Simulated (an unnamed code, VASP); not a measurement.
Cd48Se49 at 2 levels of theory: results, times and hardware

The system is a supercell of composition Cd48Se49. A run at the HSE06 level (97 atoms, 1×1×1 shifted k mesh) needed 3.0 min in the unnamed code, on one NVIDIA GB200 GPU and 8 threads of an Arm Neoverse V2.

Cell: 97 atoms, edges of 12.907, 14.903 and 14.042 Å, angles of 90°, 27.84 Å³ per atom. Single point with forces, populations and analysis of states, run with the unnamed code. Settings: plane waves to 420 eV with PAW; a 1×1×1 shifted k mesh; no spin polarisation; symmetry off. HSE06 took 3.0 min on one NVIDIA GB200 GPU and 8 threads of an Arm Neoverse V2. Result: gap 2.17 eV, largest force 0.363 eV/Å.

Cell: 97 atoms, edges of 12.907, 14.903 and 14.042 Å, angles of 90°, 27.84 Å³ per atom. Its atoms' positions may differ from those above. Single point with forces and stress, computed with VASP 6.6.1. Settings: plane waves to 400 eV with PAW (Cd, Se); a 1×1×1 shifted k mesh; no spin polarisation; symmetry off. PBEsol result: gap 1.21 eV, pressure 0.4 GPa, largest force 0.047 eV/Å.

The HSE06 run was launched with:
    dft run in.yaml --threads 8 --pin off --max-ram 118750MiB --runs-dir r --events-out ev --progress --plain --backend cuda --devices 0, --max-vram 170GiB

Each time is the wall time of a single run on a host shared with other jobs, which makes it rough. Other jobs may have used the GPU too. The unnamed code was a development build of December 2026, and later builds may differ in speed. Gaps lie between the cell's highest filled and lowest empty level on the k mesh. The results hold for the settings shown, and need not be converged.
